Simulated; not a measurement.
# What HF and r²SCAN cost for CH4CuFSi

CH4CuFSi has 8 atoms, and is taken here as neutral and with spin multiplicity 1. A run at the r²SCAN-D4/def2-SVP level (97 basis functions) took 6.6 s, on 1 thread of an Intel Xeon at 2.5 GHz (Skylake/Cascade Lake). Every run below took under ten seconds.

Neighbour distances include: Cu–C 1.87 Å, Si–F 1.65 Å, Cu–H 1.51 Å, Si–H 1.47 Å. No bond of normal length joins CH3Cu and SiHF, which come within 2.41 Å. Single points, run with an electronic-structure code. Each run used 1 thread of an Intel Xeon at 2.5 GHz (Skylake/Cascade Lake).
- r²SCAN-D4 (def2-SVP, 97 functions; no search from other starts): 6.6 s; energy −2069.67863 hartree
- HF (STO-3G, 41 functions): 9.7 s; energy −2043.54875 hartree

No cost ratio is given, since the runs differ in settings. A busy host probably lengthened the run of HF/STO-3G.

The r²SCAN-D4/def2-SVP run was launched with `dft run input.yaml --threads 1 --pin off --max-ram 2610MiB --events-out events.jsonl --progress --plain --runs-dir runs`.

Times are wall-clock times, each measured once on a shared host, where other jobs can slow it. The times of the program are those of a development build of December 2026. Unless noted, its times include a search for a lower state from other starts. The results hold for the settings shown, and need not be converged.
